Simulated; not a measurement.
# Timings for CHAlOS: HF and r²SCAN

CHAlOS has 5 atoms, and is taken here as neutral and with spin multiplicity 1. A run at the r²SCAN-D4/def2-SVP level (69 basis functions) needed 1.9 s, on 1 thread of an Arm Neoverse V1. Every run below took under ten seconds.

Neighbour distances: C–S 1.52 Å, Al–O 1.58 Å, Al–C 2.05 Å, Al–H 1.52 Å. Single points, run with an electronic-structure code. Each run used 1 thread of an Arm Neoverse V1.

| Method | Basis | Energy (hartree) | Wall time | Notes |
| --- | --- | --- | --- | --- |
| r²SCAN-D4 | def2-SVP (69 functions) | −754.07133 | 1.9 s | no search from other starts |
| HF | STO-3G (29 functions) | −743.83559 | 0.20 s |  |

No cost ratio is given, since the runs differ in settings.

The r²SCAN-D4/def2-SVP run was launched with `dft run input.yaml --threads 1 --pin off --max-ram 2610MiB --events-out events.jsonl --progress --plain --runs-dir runs`.

Times are wall-clock times, each measured once on a shared host, where other jobs can slow it. The times of the program are those of a development build of December 2026. Unless noted, its times include a search for a lower state from other starts. The results hold for the settings shown, and need not be converged.
